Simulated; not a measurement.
# B31P33 at 2 levels of theory: results, times and hardware

The system is a supercell of composition B31P33 with a charge of +2 per cell. A run at the HSE06 level (64 atoms, 1×1×1 shifted k mesh) took 17 s, on one NVIDIA H100 GPU and 2 threads of an AMD EPYC 7R13 (Zen 3).

Cell: 64 atoms, edges of 9.040 Å, angles of 90°, 11.54 Å³ per atom. Single point with forces, populations and analysis of states, computed with an electronic-structure code. Settings: plane waves to 420 eV with PAW; a 1×1×1 shifted k mesh; no spin polarisation; symmetry off. HSE06 took 17 s on one NVIDIA H100 GPU and 2 threads of an AMD EPYC 7R13 (Zen 3). Result: largest force 0.194 eV/Å.

At one k point in this cell, the results of HSE06 may be off.

Starting cell: 64 atoms, edges of 9.040 Å, angles of 90°, 11.54 Å³ per atom. Its atoms' positions may differ from those above. Relaxation of the atoms, run with an electronic-structure code. Further output: populations. Settings: plane waves to 420 eV with PAW; a 1×1×1 shifted k mesh; no spin polarisation; symmetry off. PBEsol took 19 s on 7 threads of an Arm Neoverse V2. Result: gap 1.58 eV.

The HSE06 run was launched with `dft run in.yaml --threads 2 --pin off --max-ram 19000MiB --runs-dir r --events-out ev --progress --plain --backend cuda --devices 0, --max-vram 18GiB`.

Each time is the wall time of a single run on a host shared with other jobs, which makes it rough. Other jobs may have used the GPU too. The times of the program are those of a development build of December 2026. Gaps lie between the cell's highest filled and lowest empty level on the k mesh. The results hold for the settings shown, and need not be converged.
